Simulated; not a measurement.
Timings for CFOSi: r²SCAN and PBE0

CFOSi has 4 atoms, and is taken here with a charge of +1 and with spin multiplicity 3, which need not be its ground state. A run at the PBE0/def2-TZVPD level (160 basis functions) took 11 s, on 1 thread of an AMD EPYC 7R43 (Zen 3). Every run below took under a minute.

Neighbour distances: Si–F 1.59 Å, C–O 1.12 Å. No bond of normal length joins CO and SiF, which come within 2.40 Å. Single points, computed with an electronic-structure code. Settings: unrestricted. Each one ran with 1 thread of an AMD EPYC 7R43 (Zen 3).

Method     Basis                       Energy (hartree)  Wall time  Notes
r²SCAN-D4  def2-SVP (60 functions)     −501.85927        2.7 s      no search from other starts
PBE0       def2-TZVPD (160 functions)  −502.00570        11 s

No ratio is drawn from the two times, since the runs differ in settings.

The PBE0/def2-TZVPD run was launched with:
    dft run input.yaml --threads 1 --pin off --max-ram 2610MiB --events-out events.jsonl --progress --plain --runs-dir runs

Each time is the wall time of a single run on a host shared with other jobs, which makes it rough. The times of the program are those of a development build of December 2026. Unless noted, its times include a search for a lower state from other starts. The results hold for the settings shown, and need not be converged.
